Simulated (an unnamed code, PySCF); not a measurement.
# What PBE0 cost for NaClF

NaClF has 3 atoms, and is taken here with a charge of −1 and with spin multiplicity 1. A run at the PBE0-D4/def2-SVPD level (68 basis functions) took 1.1 s in the unnamed code, on 1 thread of an Intel Xeon 6975P-C (Granite Rapids).

Neighbour distances: Na–Cl 2.52 Å, Na–F 2.02 Å. TDDFT calculation with polarisability, computed with PySCF 2.14.0 (with in-house routines). Settings: def2-TZVPD (121 functions); density fitting; CAM-B3LYP (6 singlets and 2 triplets). Result: lowest singlet excitation 5.18 eV, HOMO–LUMO gap 7.11 eV.

Another geometry was used too. Neighbour distances: Na–Cl 2.70 Å, Na–F 2.14 Å. Single point with forces, run with the unnamed code. Settings: def2-SVPD (68 functions). PBE0-D4 took 1.1 s on 1 thread of an Intel Xeon 6975P-C (Granite Rapids). Result: energy −721.88947 hartree.

The PBE0-D4/def2-SVPD run was launched with `dft run input.yaml --threads 1 --pin off --max-ram 2560MiB --backend cpu --events-out ev --progress --plain --runs-dir out`.

Times are wall-clock times, each measured once on a host shared with other jobs, which makes it rough. The times of the unnamed code are those of a development build of December 2026. Unless noted, its times include a search for a lower state from other starts. Results belong to these settings; their convergence is not shown here.
